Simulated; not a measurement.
# The cost of calculations on CH6GeS

CH6GeS (SMILES C[SH]=[GeH2]) has 9 atoms, and is taken here as neutral and with spin multiplicity 1. A run at the r²SCAN-D4/def2-SVP level (94 basis functions) finished in 1.6 s, on 2 threads of an Arm Neoverse V1. Every run below took under ten seconds.

Neighbour distances include: Ge–S 2.56 Å, C–S 1.82 Å, Ge–H 1.62 to 1.64 Å, S–H 1.33 Å. Single points, computed with an electronic-structure code. Each one ran with 2 threads of an Arm Neoverse V1.
- r²SCAN-D4 (def2-SVP, 94 functions; no search from other starts): 1.6 s; energy −2516.39234 hartree
- HF (STO-3G, 38 functions): 0.16 s; energy −2485.74323 hartree

No ratio is drawn from the two times, since the runs differ in settings.

The r²SCAN-D4/def2-SVP run was launched with `dft run input.yaml --threads 2 --pin off --max-ram 4350MiB --events-out events.jsonl --progress --plain --runs-dir runs`.

Times are wall-clock times, each measured once on a shared host, where other jobs can slow it. The times of the program are those of a development build of December 2026. Unless noted, its times include a search for a lower state from other starts. Results belong to these settings; their convergence is not shown here.
